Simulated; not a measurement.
# What HF and r²SCAN cost for CH5CaGa

CH5CaGa has 8 atoms, and is taken here as neutral and with spin multiplicity 1. A run at the r²SCAN-D4/def2-SVP level (95 basis functions) needed 2.0 s, on 2 threads of an Arm Neoverse V1.

Neighbour distances include: Ca–Ga 2.88 Å, Ga–C 2.16 Å, Ca–C 3.00 Å, Ca–H 1.78 Å. Single points, computed with an electronic-structure code. Hardware for each run: 2 threads of an Arm Neoverse V1.
- r²SCAN-D4 (def2-SVP, 95 functions; no search from other starts): 2.0 s; energy −2643.01464 hartree
- HF (STO-3G, 41 functions): 0.77 s; energy −2610.92559 hartree

No cost ratio is given, since the runs differ in settings.

The r²SCAN-D4/def2-SVP run was launched with `dft run input.yaml --threads 2 --pin off --max-ram 4350MiB --events-out events.jsonl --progress --plain --runs-dir runs`.

Times are wall-clock times, each measured once on a shared host, where other jobs can slow it. The times of the program are those of a development build of December 2026. Unless noted, its times include a search for a lower state from other starts. The results hold for the settings shown, and need not be converged.
